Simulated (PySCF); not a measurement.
TiSiH3OBr3: results and run times by method

TiSiH3OBr3 has 9 atoms, and is taken here as neutral and with spin multiplicity 1. A run at the PBE-QIDH/def2-TZVPP level (323 basis functions) needed 30 s in PySCF, on 2 threads of an Intel Xeon 6975P-C (Granite Rapids). Every run below took under five minutes.

Neighbour distances: Ti–Br 2.33 Å, Ti–O 1.74 Å, Si–O 1.66 Å, Si–H 1.48 Å. Single points, computed with PySCF 2.14.0. Settings: def2-TZVPP (323 functions); density fitting. Hardware for each run: 2 threads of an Intel Xeon 6975P-C (Granite Rapids).

Method     Energy (hartree)  HOMO–LUMO gap (eV)  Dipole (D)  Wall time  Notes
PBE-D4     −8937.22019       3.24                2.33        39 s
SVWN5      −8924.47052       3.19                2.42        30 s
r²SCAN-D4  −8938.69248       3.56                2.36        50 s
B3LYP-D4   −8938.95369       4.76                2.32        28 s
PBE0-D4    −8937.51474       5.23                2.35        29 s
ωB97M-V    −8938.26095       9.34                2.38        1.9 min
PBE-QIDH   −8936.25155       –                   –           30 s       53 frozen orbitals

On like hardware and at like settings, r²SCAN-D4 took about 1.3 times as long as PBE-D4, ωB97M-V about 3.0 times and PBE-QIDH about 0.78 times. A ratio under one can come from fewer iterations or a quieter host.

The PBE-QIDH run was launched with:
    python input.py

Times are wall-clock times, each measured once on a shared host, where other jobs can slow it. Results belong to these settings; their convergence is not shown here.
